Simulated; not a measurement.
# How long does HSE06 take for CsO2?

The system is a crystal of composition CsO2. A run at the HSE06 level (3 atoms, 5×5×6 k mesh) finished in 2.4 min, on 4 threads of an Intel Xeon 6975P-C (Granite Rapids). Every run below took under five minutes.

Cell: 3 atoms, space group I4/mmm, edges of 4.851 Å, angles of 125°, 125° and 81.5°, 24.55 Å³ per atom. Single points with forces, computed with an electronic-structure code. Settings: no spin polarisation.
- PBE (plane waves to 420 eV with PAW; 6×6×6 mesh; also stress): 2.4 s on 1 thread of an Intel Xeon Platinum 8259CL (Cascade Lake); no gap, pressure 7.4 GPa, largest force 9.220 eV/Å
- r²SCAN (plane waves to 500 eV with PAW; 5×5×5 mesh; also stress): 3.6 s on 2 threads of an Arm Neoverse V1; no gap, pressure 6.1 GPa, largest force 8.919 eV/Å
- HSE06 (plane waves to 600 eV with PAW; 5×5×6 mesh): 2.4 min on 4 threads of an Intel Xeon 6975P-C (Granite Rapids); no gap, largest force 7.949 eV/Å

No ratio to PBE is drawn for r²SCAN or HSE06, since the runs differ in hardware and settings. The forces show that the atoms are well away from equilibrium.

The starting cell is the same as above. Relaxations of cell and atoms, computed with an electronic-structure code. Settings: no spin polarisation.
- PBEsol (plane waves to 420 eV with PAW; 12×12×12 mesh): 2.5 min on 1 thread of an Arm Neoverse N1; relaxed volume 22.27 Å³/atom, no gap
- r²SCAN (plane waves to 500 eV with PAW; 10×10×10 mesh): 65 s on 1 thread of an Intel Xeon Platinum 8488C (Sapphire Rapids); relaxed volume 23.13 Å³/atom, no gap

No cost ratio is given, since the runs differ in hardware and settings.

The HSE06 run was launched with `dft run input.yaml --threads 4 --pin off --max-ram 12288MiB --backend cpu --events-out ev --progress --plain --runs-dir out`.

Times are wall-clock times, each measured once on a shared host, where other jobs can slow it. The program was a development build of December 2026, and later builds may differ in speed. Results belong to these settings; their convergence is not shown here.
